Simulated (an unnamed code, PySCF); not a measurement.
# Timings for C4H12O4Si: BLYP, CCSD(T) and more

C4H12O4Si (SMILES CO[Si](OC)(OC)OC) has 21 atoms, and is taken here as neutral and with spin multiplicity 1. A run at the CCSD(T)/def2-TZVPP level (458 basis functions) needed 84 s in the unnamed code, on one NVIDIA H100 GPU and 4 threads of an AMD EPYC 7R13 (Zen 3).

Neighbour distances: Si–O 1.62 Å, C–O 1.41 Å, C–H 1.09 to 1.10 Å. Single points, computed with the unnamed code. Hardware for each run: one NVIDIA H100 GPU and 4 threads of an AMD EPYC 7R13 (Zen 3).

| Method | Basis | Energy (hartree) | Correlation energy (hartree) | HOMO–LUMO gap (eV) | Wall time | Notes |
| --- | --- | --- | --- | --- | --- | --- |
| BLYP-D4 | def2-TZVPP (458 functions) | −750.29445 | – | 6.68 | 4.9 s |  |
| revPBE-D4 | def2-TZVPP (458 functions) | −750.22680 | – | 6.81 | 6.0 s |  |
| B97M-V | def2-TZVPP (458 functions) | −750.24223 | – | 7.38 | 8.0 s |  |
| r²SCAN-D4 | def2-TZVPP (458 functions) | −750.13780 | – | 7.65 | 5.5 s | also forces |
| HSE06-D4 | def2-TZVPP (458 functions) | −749.74547 | – | 8.44 | 5.5 s |  |
| LC-ωPBE | def2-TZVPP (458 functions) | −750.04205 | – | 14.17 | 8.0 s |  |
| PBE0-D4 | def2-TZVPP (458 functions) | −749.77617 | – | 9.22 | 8.5 s |  |
| B2PLYP | def2-TZVPP (458 functions) | −749.94462 | – | – | 10 s | 13 frozen orbitals |
| MP2 | def2-QZVPP (886 functions) | −749.14067 | −1.87750 | – | 14 s | 13 frozen orbitals |
| RPA@PBE | def2-TZVPP (458 functions) | −749.92422 | −2.79960 | – | 11 s | 13 frozen orbitals |
| CCSD(T) | def2-TZVPP (458 functions) | −749.10523 | −1.87453 | – | 84 s | 13 frozen orbitals |

No ratio to BLYP-D4/def2-TZVPP is drawn for the higher levels, because of different settings or a GPU on a shared host.

Another geometry was used too. Neighbour distances: Si–O 1.64 Å, C–O 1.40 Å, C–H 1.10 Å. NMR calculations, run with PySCF 2.14.0 (with in-house routines). Settings: pcSseg-1 (220 functions); density fitting. Hardware for each run: 2 threads of an Intel Xeon Platinum 8581C (Emerald Rapids).

| Method | Mean C shielding (ppm) | Mean H shielding (ppm) | HOMO–LUMO gap (eV) | Notes |
| --- | --- | --- | --- | --- |
| KT2 | 129.4 | 27.51 | 6.66 |  |
| PBE0 | 132.0 | 27.70 | 9.31 | also field gradients and fields on a grid |

The CCSD(T)/def2-TZVPP run was launched with `dft run in.yaml --threads 4 --pin off --events-out ev --progress --plain --max-ram 66560MiB --backend cuda --devices 0, --max-vram 37GiB`.

Each time is the wall time of a single run on a shared host, where other jobs can slow it. Other jobs may have used the GPU too. The times of the unnamed code are those of a development build of December 2026. Unless noted, its times include a search for a lower state from other starts. Results belong to these settings; their convergence is not shown here.
